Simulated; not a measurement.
# What HF and r²SCAN cost for CH2NaOSn

CH2NaOSn has 6 atoms, and is taken here with a charge of −1 and with spin multiplicity 1. A run at the r²SCAN-D4/def2-SVPD level (109 basis functions) finished in 2.2 s, on 2 threads of an Intel Xeon at 2.7 GHz.

Neighbour distances include: Na–Sn 3.07 Å, Sn–C 2.47 Å, Na–O 2.00 Å, Na–C 2.78 Å. Single points, computed with an electronic-structure code. Hardware for each run: 2 threads of an Intel Xeon at 2.7 GHz.
- r²SCAN-D4 (def2-SVPD, 109 functions; no search from other starts; core potential): 2.2 s; energy −490.90647 hartree
- HF (STO-3G, 48 functions): 0.72 s; energy −6235.13995 hartree

No ratio is drawn from the two times, since the runs differ in settings.

The r²SCAN-D4/def2-SVPD run was launched with `dft run input.yaml --threads 2 --pin off --max-ram 4350MiB --events-out events.jsonl --progress --plain --runs-dir runs`.

Each time is the wall time of a single run on a shared host, where other jobs can slow it. The times of the program are those of a development build of December 2026. Unless noted, its times include a search for a lower state from other starts. Results belong to these settings; their convergence is not shown here.
